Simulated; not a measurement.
# CH7BN2Te: results and run times by method

CH7BN2Te (SMILES NBNC[TeH]) has 12 atoms, and is taken here as neutral and with spin multiplicity 1. A geometry optimisation at the PBE0/def2-SVP level (117 basis functions) took 51 s, on 2 threads of an AMD EPYC 9R45 (Zen 5).

Neighbour distances at the start include: C–Te 2.07 Å, C–N 1.54 Å, B–N 1.46 to 1.51 Å, Te–H 1.70 Å. Geometry optimisations, computed with an electronic-structure code. Settings: def2-SVP (117 functions); core potential.
- PBE0: 51 s on 2 threads of an AMD EPYC 9R45 (Zen 5); energy −444.42211 hartree, dipole 2.83 D
- r²SCANh-D4: 3.1 min on 2 threads of an Arm Neoverse V2; energy −444.60349 hartree, dipole 3.02 D

No cost ratio is given, since the runs differ in hardware and settings.

The PBE0 run was launched with `dft run input.yaml --threads 2 --pin off --max-ram 3072MiB --backend cpu --events-out ev --progress --plain --runs-dir out`.

Times are wall-clock times, each measured once on a shared host, where other jobs can slow it. The times of the program are those of a development build of December 2026. Unless noted, its times include a search for a lower state from other starts. The results hold for the settings shown, and need not be converged.
